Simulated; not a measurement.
# What PBE and PBE0 cost for Ru3H6

Ru3H6 has 9 atoms, and is taken here with a charge of +1 and with spin multiplicity 2. A run at the PBE0-D4/def2-TZVP level (156 basis functions) finished in 17 s, on 4 threads of an Arm Neoverse V2, building on an earlier run.

Neighbour distances: Ru–Ru 2.37 Å, Ru–H 1.58 Å. Single points, run with an electronic-structure code. Settings: def2-TZVP (156 functions); unrestricted; no search from other starts; core potential; started from an earlier run. Each run used 4 threads of an Arm Neoverse V2.

| Method | Energy (hartree) | Wall time |
| --- | --- | --- |
| PBE-D4 | −288.09351 | 12 s |
| r²SCAN-D4 | −288.11164 | 31 s |
| PBE0-D4 | −287.90717 | 17 s |

No ratio to PBE-D4 is drawn for r²SCAN-D4 or PBE0-D4, because of a start from an earlier run.

The PBE0-D4 run was launched with `dft run in.yaml --threads 4 --pin off --events-out ev --progress --plain --max-ram 3916MiB`.

Times are wall-clock times, each measured once on a shared host, where other jobs can slow it. The times of the program are those of a development build of December 2026. The results hold for the settings shown, and need not be converged.
